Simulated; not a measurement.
# GeSi2O6: results and run times by method

The system is a crystal of composition GeSi2O6. A run at the r²SCAN level (9 atoms, 6×6×4 k mesh) needed 3.2 min, on 1 thread of an Intel Xeon 6975P-C (Granite Rapids). Every run below took under five minutes.

Cell: 9 atoms, space group C2, edges of 5.062, 5.062 and 5.572 Å, angles of 90.6°, 90.6° and 59.2°, 13.62 Å³ per atom. Single points, run with an electronic-structure code. Settings: a 6×6×4 k mesh; no spin polarisation. Hardware for each run: 1 thread of an Intel Xeon 6975P-C (Granite Rapids).

| Method | Basis | Gap (eV) | Pressure (GPa) | Largest force (eV/Å) | Wall time | Notes |
| --- | --- | --- | --- | --- | --- | --- |
| PBE | PAW, 420 eV | 4.56 | – | – | 17 s | started from an earlier run; also analysis of states |
| r²SCAN | PAW, 500 eV | 5.24 | −5.7 | 0.394 | 3.2 min | also forces, stress, bands on a path, DOS, Bader charges and populations |

No cost ratio is given, since the runs differ in settings.

The r²SCAN run was launched with `dft run input.yaml --threads 1 --pin off --max-ram 2560MiB --backend cpu --events-out ev --progress --plain --runs-dir out`.

Each time is the wall time of a single run on a shared host, where other jobs can slow it. The times of the program are those of a development build of December 2026. Gaps are read on the k mesh, which can miss the band edges. The results hold for the settings shown, and need not be converged.
